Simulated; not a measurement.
What PBEsol and HSE06 cost for Ta23BO59

The system is a supercell of composition Ta23BO59. A run at the HSE06 level (83 atoms, 1×1×1 k mesh) needed 24 s, on one NVIDIA H100 GPU and 4 threads of an AMD EPYC 7R13 (Zen 3), building on an earlier run. Every run below took under a minute.

Cell: 83 atoms, edges of 13.272, 13.272 and 10.709 Å, angles of 90°, 90° and 50.9°, 17.63 Å³ per atom. Single points with forces, computed with an electronic-structure code. Settings: no spin polarisation. Each one ran with one NVIDIA H100 GPU and 4 threads of an AMD EPYC 7R13 (Zen 3).

Method  Basis                         k mesh         Gap (eV)  Largest force (eV/Å)  Wall time  Notes
PBEsol  PAW (an earlier set), 420 eV  2×2×2 shifted  2.78      0.155                 13 s       started from an earlier run; also populations and analysis of states
r²SCAN  PAW (an earlier set), 500 eV  1×1×1          3.14      0.305                 5.5 s
HSE06   PAW (an earlier set), 420 eV  1×1×1          4.20      0.757                 24 s       started from an earlier run; also populations and analysis of states

No ratio to PBEsol is drawn for r²SCAN or HSE06, since the runs differ in settings.

Times are wall-clock times, each measured once on a host shared with other jobs, which makes it rough. Other jobs may have used the GPU too. The program was a development build of December 2026, and later builds may differ in speed. Gaps lie between the cell's highest filled and lowest empty level on the k mesh. Results belong to these settings; their convergence is not shown here.
